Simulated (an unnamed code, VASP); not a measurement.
Ba2HfO4 at 2 levels of theory: results, times and hardware

The system is a crystal of composition Ba2HfO4. A relaxation of cell and atoms at the r²SCAN+rVV10 level (7 atoms, 4×4×8 k mesh) finished in 77 min in VASP, with 1 MPI rank on an AMD EPYC (Zen 5).

Starting cell: 7 atoms, space group Cmmm, edges of 6.473, 6.473 and 3.401 Å, angles of 90°, 90° and 104.2°, 19.74 Å³ per atom. Relaxation of cell and atoms, computed with VASP 6.6.1. Settings: plane waves to 660 eV with PAW (Ba_sv, Hf_pv, O); a 4×4×8 k mesh; no spin polarisation. r²SCAN+rVV10 took 77 min with 1 MPI rank on an AMD EPYC (Zen 5). Result: relaxed volume 20.30 Å³/atom, gap 3.20 eV.

The time of r²SCAN+rVV10 includes a first relaxation with PBE, which took 16 min.

Starting cell: 7 atoms, space group Cmmm, edges of 6.010, 6.010 and 3.447 Å, angles of 90°, 90° and 109.6°, 16.76 Å³ per atom. Relaxation of cell and atoms, run with the unnamed code. Settings: plane waves to 420 eV with PAW; a 4×4×6 k mesh; no spin polarisation. PBEsol result: relaxed volume 19.74 Å³/atom, gap 2.91 eV.

Each step of the r²SCAN+rVV10 run was launched with:
    mpirun -np 1 vasp_std > vasp.out

Each time is the wall time of a single run on a host shared with other jobs, which makes it rough. Gaps are read on the k mesh, which can miss the band edges. The results hold for the settings shown, and need not be converged.
